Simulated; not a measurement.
# How long does CCSD(T) take for C3H10AlN?

C3H10AlN has 15 atoms, and is taken here with a charge of +1 and with spin multiplicity 2. A run at the CCSD(T)/def2-TZVPP level (306 basis functions) needed 43 s, on one NVIDIA H100 GPU and 2 threads of an AMD EPYC 7R13 (Zen 3).

Neighbour distances include: Al–N 1.77 Å, Al–C 1.97 Å, C–C 1.53 Å, Al–H 1.59 Å. Single points, run with an electronic-structure code. Settings: unrestricted. Hardware for each run: one NVIDIA H100 GPU and 2 threads of an AMD EPYC 7R13 (Zen 3).

| Method | Basis | Energy (hartree) | Correlation energy (hartree) | Wall time | Notes |
| --- | --- | --- | --- | --- | --- |
| PBE-D4 | def2-TZVPP (306 functions) | −416.93719 | – | 20 s |  |
| r²SCAN-D4 | def2-TZVPP (306 functions) | −417.17356 | – | 27 s |  |
| B3LYP-D4 | def2-TZVPP (306 functions) | −417.34905 | – | 14 s |  |
| PBE0-D4 | def2-TZVPP (306 functions) | −416.97567 | – | 22 s |  |
| ωB97M-V | def2-TZVPP (306 functions) | −417.17451 | – | 23 s |  |
| B2PLYP | def2-TZVPP (306 functions) | −417.01529 | – | 24 s | 9 frozen orbitals |
| MP2 | def2-QZVPP (598 functions) | −416.43748 | −0.82200 | 19 s | 9 frozen orbitals |
| CCSD(T) | def2-TZVPP (306 functions) | −416.46310 | −0.86330 | 43 s | 9 frozen orbitals |

No ratio to PBE-D4/def2-TZVPP is drawn for the higher levels, because of different settings or searches for a lower state.

The CCSD(T)/def2-TZVPP run was launched with `dft run in.yaml --threads 2 --pin off --events-out ev --progress --plain --max-ram 32768MiB --backend cuda --devices 0, --max-vram 18GiB`.

Times are wall-clock times, each measured once on a shared host, where other jobs can slow it. Other jobs may have used the GPU too. The program was a development build of December 2026, and later builds may differ in speed. Unless noted, its times include a search for a lower state from other starts. Results belong to these settings; their convergence is not shown here.
